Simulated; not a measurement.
# C3H4N at 6 levels of theory: results, times and hardware

C3H4N has 8 atoms, and is taken here with a charge of −1 and with spin multiplicity 1. A run at the CCSD(T)/def2-TZVPPD level (216 basis functions) needed 95 s, on 2 threads of an Arm Neoverse V1.

Neighbour distances: C–N 1.27 to 1.40 Å, C–C 1.35 Å, C–H 1.09 to 1.12 Å. Single points, run with an electronic-structure code. Settings: def2-TZVPPD (216 functions). Each run used 2 threads of an Arm Neoverse V1.

| Method | Energy (hartree) | Correlation energy (hartree) | HOMO–LUMO gap (eV) | Wall time | Notes |
| --- | --- | --- | --- | --- | --- |
| PBE-D4 | −171.23172 | – | – | 2.3 s |  |
| r²SCAN-D4 | −171.33918 | – | – | 4.5 s |  |
| B3LYP-D4 | −171.46077 | – | – | 3.6 s |  |
| PBE0-D4 | −171.23430 | – | 3.70 | 3.1 s |  |
| ωB97M-V | −171.36806 | – | – | 9.0 s |  |
| CCSD(T) | −171.07621 | −0.75990 | – | 95 s | 4 frozen orbitals |

On like hardware and at like settings, r²SCAN-D4 took about 2.0 times as long as PBE-D4, ωB97M-V about 4.0 times and CCSD(T) about 42 times. The highest filled level lies above zero in at least one run, where the extra charge is then held only by the finite basis.

The CCSD(T) run was launched with `dft run in.yaml --threads 2 --pin off --events-out ev --progress --plain --max-ram 4352MiB`.

Times are wall-clock times, each measured once on a host shared with other jobs, which makes it rough. The program was a development build of December 2026, and later builds may differ in speed. Unless noted, its times include a search for a lower state from other starts. The results hold for the settings shown, and need not be converged.
